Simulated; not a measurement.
# BaPd5: results and run times by method

The system is a crystal of composition BaPd5. A relaxation of cell and atoms at the r²SCAN level (6 atoms, 9×9×10 k mesh) finished in 4.2 min, on 1 thread of an Intel Xeon Platinum 8259CL (Cascade Lake).

Starting cell: 6 atoms, space group P6/mmm, edges of 5.587, 5.587 and 4.325 Å, angles of 90°, 90° and 120°, 19.49 Å³ per atom. Relaxations of cell and atoms, run with an electronic-structure code. Settings: no spin polarisation.
- PBE (plane waves to 420 eV with PAW; 12×12×10 mesh): 4.1 min on 1 thread of an Arm Neoverse V1; relaxed volume 19.82 Å³/atom, no gap
- r²SCAN (plane waves to 500 eV with PAW; 9×9×10 mesh): 4.2 min on 1 thread of an Intel Xeon Platinum 8259CL (Cascade Lake); relaxed volume 19.33 Å³/atom, no gap

No ratio is drawn from the two times, since the runs differ in hardware and settings.

The r²SCAN run was launched with `dft run input.yaml --threads 1 --pin off --max-ram 2560MiB --backend cpu --events-out ev --progress --plain --runs-dir out`.

Times are wall-clock times, each measured once on a shared host, where other jobs can slow it. The program was a development build of December 2026, and later builds may differ in speed. Results belong to these settings; their convergence is not shown here.
